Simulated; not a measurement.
# What HF and r²SCAN cost for C4H4Zn

C4H4Zn (SMILES C1=C[CH]2[Zn][CH]12) has 9 atoms, and is taken here as neutral and with spin multiplicity 1. A run at the r²SCAN-D4/def2-SVP level (107 basis functions) took 3.9 s, on 2 threads of an Intel Xeon at 2.5 GHz (Skylake/Cascade Lake). Every run below took under ten seconds.

Neighbour distances: Zn–C 2.21 Å, C–C 1.36 to 1.59 Å, C–H 1.07 to 1.08 Å. Single points, computed with an electronic-structure code. Each one ran with 2 threads of an Intel Xeon at 2.5 GHz (Skylake/Cascade Lake).

| Method | Basis | Energy (hartree) | HOMO–LUMO gap (eV) | Wall time | Notes |
| --- | --- | --- | --- | --- | --- |
| r²SCAN-D4 | def2-SVP (107 functions) | −1933.58904 | 1.95 | 3.9 s | no search from other starts |
| HF | STO-3G (42 functions) | −1909.00763 | – | 6.6 s |  |

No cost ratio is given, since the runs differ in settings.

The r²SCAN-D4/def2-SVP run was launched with `dft run input.yaml --threads 2 --pin off --max-ram 4350MiB --events-out events.jsonl --progress --plain --runs-dir runs`.

Times are wall-clock times, each measured once on a host shared with other jobs, which makes it rough. The program was a development build of December 2026, and later builds may differ in speed. Unless noted, its times include a search for a lower state from other starts. The results hold for the settings shown, and need not be converged.
